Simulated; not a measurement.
# How long does r²SCAN take for Na7Yb?

The system is a crystal of composition Na7Yb. A run at the r²SCAN level (8 atoms, 6×6×6 k mesh) finished in 1.7 min, on 1 thread of an Intel Xeon 6975P-C (Granite Rapids). Every run below took under five minutes.

Cell: 8 atoms, space group Fm-3m, edges of 7.562 Å, angles of 60°, 38.23 Å³ per atom. Single points with forces and stress, run with an electronic-structure code. Settings: no spin polarisation. Each run used 1 thread of an Intel Xeon 6975P-C (Granite Rapids).
- PBE (plane waves to 420 eV with PAW; 4×4×4 mesh): 4.1 s; no gap, pressure 0.0 GPa
- r²SCAN (plane waves to 500 eV with PAW; 6×6×6 mesh; also bands on a path, DOS, Bader charges, populations and fields on a grid): 1.7 min; no gap, pressure 0.1 GPa

No ratio is drawn from the two times, since the runs differ in settings.

The r²SCAN run was launched with `dft run input.yaml --threads 1 --pin off --max-ram 2560MiB --backend cpu --events-out ev --progress --plain --runs-dir out`.

Each time is the wall time of a single run on a shared host, where other jobs can slow it. The times of the program are those of a development build of December 2026. The results hold for the settings shown, and need not be converged.
